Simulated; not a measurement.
# Ga3As2: results and run times by method

Ga3As2 has 5 atoms, and is taken here with a charge of +1 and with spin multiplicity 5, which need not be its ground state. A run at the MP2/def2-TZVP level (240 basis functions) finished in 25 s, on 4 threads of an Arm Neoverse V2, building on an earlier run. Every run below took under a minute.

Neighbour distances: As–As 2.42 Å, Ga–As 2.58 to 2.94 Å, Ga–Ga 2.77 to 2.96 Å. Single points, computed with an electronic-structure code. Settings: unrestricted; no search from other starts. Each one ran with 4 threads of an Arm Neoverse V2.

| Method | Basis | Energy (hartree) | Correlation energy (hartree) | Wall time | Notes |
| --- | --- | --- | --- | --- | --- |
| PBE-D4 | def2-TZVP (240 functions) | −10244.58725 | – | 8.0 s | started from an earlier run |
| r²SCAN-D4 | def2-TZVP (240 functions) | −10246.04692 | – | 21 s | started from an earlier run |
| HF | 6-31G (135 functions) | −10236.25321 | – | 8.0 s |  |
| B3LYP-D4 | 6-31G (135 functions) | −10244.56910 | – | 8.0 s |  |
| PBE0-D4 | def2-TZVP (240 functions) | −10244.81120 | – | 19 s | started from an earlier run |
| r²SCAN0-D4 | def2-TZVP (240 functions) | −10245.93772 | – | 30 s | started from an earlier run |
| MP2 | def2-TZVP (240 functions) | −10239.03869 | −1.07827 | 25 s | 45 frozen orbitals; started from an earlier run |

With matching settings and hardware, B3LYP-D4/6-31G took about as long as HF/6-31G. No ratio to HF/6-31G is drawn for PBE0-D4/def2-TZVP, r²SCAN0-D4/def2-TZVP or MP2/def2-TZVP, since the runs differ in settings. ⟨S²⟩ of the unrestricted determinant reaches 6.19, against 6.00 for a pure spin state.

The MP2/def2-TZVP run was launched with `dft run in.yaml --threads 4 --pin off --events-out ev --progress --plain --max-ram 4787MiB`.

Times are wall-clock times, each measured once on a shared host, where other jobs can slow it. The times of the program are those of a development build of December 2026. The results hold for the settings shown, and need not be converged.
